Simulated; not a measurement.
# The cost of calculations on Si2PH2F

Si2PH2F (SMILES F[Si]#[P+][SiH2]) has 6 atoms, and is taken here with a charge of +1 and with spin multiplicity 2. A run at the CCSD(T)/def2-SVP level (78 basis functions) finished in 13 s, on 1 thread of an Intel Xeon at 2.7 GHz. Every run below took under a minute.

Neighbour distances: Si–P 2.13 to 2.18 Å, Si–F 1.59 Å, Si–H 1.48 Å. Single points, computed with an electronic-structure code. Settings: unrestricted. Each one ran with 1 thread of an Intel Xeon at 2.7 GHz.
- PBE0 (def2-TZVPD, 187 functions; also forces): 14 s; energy −1020.70211 hartree
- MP2 (def2-TZVPP, 185 functions; 16 frozen orbitals): 18 s; energy −1019.60049 hartree, correlation energy −0.57715 hartree
- CCSD(T) (def2-SVP, 78 functions; 16 frozen orbitals): 13 s; energy −1019.06390 hartree, correlation energy −0.50445 hartree

No ratio to PBE0/def2-TZVPD is drawn for MP2/def2-TZVPP or CCSD(T)/def2-SVP, since the runs differ in settings.

Another geometry was used too. Neighbour distances: Si–P 2.14 to 2.18 Å, Si–F 1.59 Å, Si–H 1.46 Å. Single point, computed with an electronic-structure code. Settings: def2-SVP (78 functions); unrestricted; no search from other starts. r²SCAN-D4 took 3.9 s on 1 thread of an Intel Xeon at 2.7 GHz. Result: energy −1020.59263 hartree.

The CCSD(T)/def2-SVP run was launched with `dft run input.yaml --threads 1 --pin off --max-ram 2610MiB --events-out events.jsonl --progress --plain --runs-dir runs`.

Times are wall-clock times, each measured once on a host shared with other jobs, which makes it rough. The program was a development build of December 2026, and later builds may differ in speed. Unless noted, its times include a search for a lower state from other starts. Results belong to these settings; their convergence is not shown here.
